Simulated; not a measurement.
# The cost of calculations on C4H4O

C4H4O (SMILES C#COC=C) has 9 atoms, and is taken here as neutral and with spin multiplicity 3, which need not be its ground state. A run at the CCSD(T)/cc-pVDZ level (90 basis functions) took 1.7 min, on 1 thread of an Arm Neoverse V2. Every run below took under five minutes.

Neighbour distances: C–O 1.30 to 1.38 Å, C–C 1.20 to 1.32 Å, C–H 1.06 to 1.08 Å. Single points, computed with an electronic-structure code. Settings: cc-pVDZ (90 functions); unrestricted. Each one ran with 1 thread of an Arm Neoverse V2.

| Method | Energy (hartree) | Correlation energy (hartree) | Wall time | Notes |
| --- | --- | --- | --- | --- |
| PBE | −229.49538 | – | 12 s |  |
| revPBE | −229.71604 | – | 12 s |  |
| r²SCAN | −229.65124 | – | 22 s |  |
| HF | −228.41941 | – | 7.2 s |  |
| B3LYP | −229.77664 | – | 12 s |  |
| HSE06 | −229.49654 | – | 14 s |  |
| ωB97M-V | −229.67773 | – | 1.8 min |  |
| B2PLYP | −229.53661 | – | 17 s | 5 frozen orbitals |
| MP2 | −229.06972 | −0.65032 | 6.6 s | 5 frozen orbitals |
| RPA@PBE | −229.41798 | −1.06457 | 26 s | 5 frozen orbitals |
| CCSD(T) | −229.13709 | −0.71768 | 1.7 min | 5 frozen orbitals |

No ratio to PBE is drawn for the higher levels, because of different settings or searches for a lower state. MP2 gives 91 % of the correlation energy of CCSD(T).

The CCSD(T) run was launched with `dft run input.yaml --threads 1 --pin off --max-ram 2610MiB --events-out events.jsonl --progress --plain --runs-dir runs`.

Times are wall-clock times, each measured once on a shared host, where other jobs can slow it. The times of the program are those of a development build of December 2026. Unless noted, its times include a search for a lower state from other starts. Results belong to these settings; their convergence is not shown here.
